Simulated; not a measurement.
# C4H14GeN2: results and run times by method

C4H14GeN2 has 21 atoms, and is taken here as neutral and with spin multiplicity 1. A run at the RPA@PBE/def2-TZVP level (318 basis functions) needed 12 s, on 4 threads of an AMD EPYC 7B13 (Zen 3), building on an earlier run.

Neighbour distances: Ge–N 1.84 Å, C–N 1.44 Å, Ge–H 1.53 Å, C–H 1.10 to 1.11 Å. Single points, run with an electronic-structure code. Settings: no search from other starts. Hardware for each run: 4 threads of an AMD EPYC 7B13 (Zen 3).

| Method | Basis | Energy (hartree) | Correlation energy (hartree) | HOMO–LUMO gap (eV) | Dipole (D) | Wall time | Notes |
| --- | --- | --- | --- | --- | --- | --- | --- |
| PBE-D4 | def2-TZVP (318 functions) | −2346.77921 | – | 4.28 | 0.70 | 5.0 s | started from an earlier run; also forces |
| B97M-V | def2-TZVP (318 functions) | −2347.03939 | – | 4.73 | – | 14 s | started from an earlier run |
| r²SCAN-D4 | def2-TZVP (318 functions) | −2347.27467 | – | 4.96 | – | 7.0 s | started from an earlier run |
| HF | STO-3G (62 functions) | −2317.04540 | – | 18.21 | – | 0.40 s |  |
| PBE0-D4 | def2-TZVP (318 functions) | −2346.87039 | – | 6.33 | – | 9.0 s | started from an earlier run |
| r²SCAN0-D4 | def2-TZVP (318 functions) | −2347.23023 | – | 6.79 | – | 9.0 s | started from an earlier run |
| ωB97X-V | def2-TZVP (318 functions) | −2347.18151 | – | 10.50 | – | 15 s | started from an earlier run |
| MP2 | def2-TZVP (318 functions) | −2345.32746 | −1.35806 | – | – | 8.0 s | 15 frozen orbitals; started from an earlier run |
| RPA@PBE | def2-TZVP (318 functions) | −2346.09908 | −2.22229 | – | – | 12 s | 15 frozen orbitals; started from an earlier run |

No ratio to PBE-D4/def2-TZVP is drawn for the higher levels, since the runs differ in settings.

The RPA@PBE/def2-TZVP run was launched with `dft run in.yaml --threads 4 --pin off --events-out ev --progress --plain --max-ram 4787MiB`.

Times are wall-clock times, each measured once on a shared host, where other jobs can slow it. The program was a development build of December 2026, and later builds may differ in speed. Results belong to these settings; their convergence is not shown here.
